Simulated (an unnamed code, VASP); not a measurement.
# Timings for La14InO24: PBE, HSE06 and more

The system is a supercell of composition La14InO24 with a charge of −3 per cell. A run at the HSE06 level (39 atoms, 1×1×1 shifted k mesh) needed 1.8 min in the unnamed code, on 8 threads of an Arm Neoverse V2.

Cell: 39 atoms, edges of 7.881, 7.881 and 12.376 Å, angles of 90°, 90° and 120°, 17.07 Å³ per atom. Single points with forces, run with the unnamed code. Settings: no spin polarisation. Hardware for each run: 8 threads of an Arm Neoverse V2.

| Method | Basis | k mesh | Gap (eV) | Largest force (eV/Å) | Wall time |
| --- | --- | --- | --- | --- | --- |
| LDA | PAW (an earlier set), 420 eV | 1×1×1 shifted | 3.36 | 0.372 | 7.0 s |
| PBE | PAW (an earlier set), 420 eV | 2×2×2 shifted | 3.32 | 0.151 | 23 s |
| r²SCAN | PAW (an earlier set), 500 eV | 1×1×1 shifted | 3.98 | 0.241 | 11 s |
| HSE06 | PAW (an earlier set), 420 eV | 1×1×1 shifted | 5.02 | 0.343 | 1.8 min |

At the same numerical settings on the same kind of machine, HSE06 took about 15 times as long as LDA. No ratio to LDA is drawn for r²SCAN, since the runs differ in settings. From LDA to HSE06 the gap goes from 3.36 to 5.02 eV.

Cell: 39 atoms, edges of 7.881, 7.881 and 12.376 Å, angles of 90°, 90° and 120°, 17.07 Å³ per atom. Its atoms' positions may differ from those above. Single points with forces and stress, computed with VASP 6.6.1. Settings: plane waves to 520 eV with PAW (In_d, La, O); a 1×1×1 k mesh; no spin polarisation.

| Method | Largest force (eV/Å) | Hardware | Notes |
| --- | --- | --- | --- |
| PBE | 0.072 | 1 MPI rank, Intel Xeon |  |
| PBE0 | 0.362 | 1 × NVIDIA H100 + 1 MPI rank, AMD EPYC 7R13 (Zen 3) | PRECFOCK = Fast; also fields on a grid |

The HSE06 run was launched with `dft run input.yaml --threads 8 --pin off --max-ram 18841MiB --backend cpu --events-out ev --progress --plain --runs-dir out`.

Each time is the wall time of a single run on a shared host, where other jobs can slow it. The times of the unnamed code are those of a development build of December 2026. Gaps lie between the cell's highest filled and lowest empty level on the k mesh. The 1×1×1 mesh is coarse, and a denser one would cost more. The results hold for the settings shown, and need not be converged.
